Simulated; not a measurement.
The cost of calculations on GaPNH5

GaPNH5 (SMILES [NH2+]1[PH][GaH2-]1) has 8 atoms, and is taken here as neutral and with spin multiplicity 1. A run at the CCSD(T)/def2-TZVP level (146 basis functions) needed 27 s, on 2 threads of an Arm Neoverse V1. Every run below took under a minute.

Neighbour distances include: Ga–P 2.32 Å, Ga–N 2.20 Å, P–N 1.86 Å, Ga–H 1.56 Å. Single points, run with an electronic-structure code. Hardware for each run: 2 threads of an Arm Neoverse V1.

Method     Basis                    Energy (hartree)  Wall time  Notes
r²SCAN-D4  def2-SVP (89 functions)  −2323.49381       1.6 s      no search from other starts
HF         STO-3G (37 functions)    −2294.43942       0.20 s

No ratio is drawn from the two times, since the runs differ in settings.

Another geometry was used too. Neighbour distances include: Ga–P 2.35 Å, Ga–N 2.09 Å, P–N 1.87 Å, Ga–H 1.56 Å. Single point, computed with an electronic-structure code. Settings: def2-TZVP (146 functions). CCSD(T) (15 frozen orbitals) took 27 s on 2 threads of an Arm Neoverse V1. Result: energy −2322.02305 hartree, correlation energy −0.65255 hartree.

The CCSD(T)/def2-TZVP run was launched with:
    dft run input.yaml --threads 2 --pin off --max-ram 4350MiB --events-out events.jsonl --progress --plain --runs-dir runs

Each time is the wall time of a single run on a shared host, where other jobs can slow it. The program was a development build of December 2026, and later builds may differ in speed. Unless noted, its times include a search for a lower state from other starts. The results hold for the settings shown, and need not be converged.
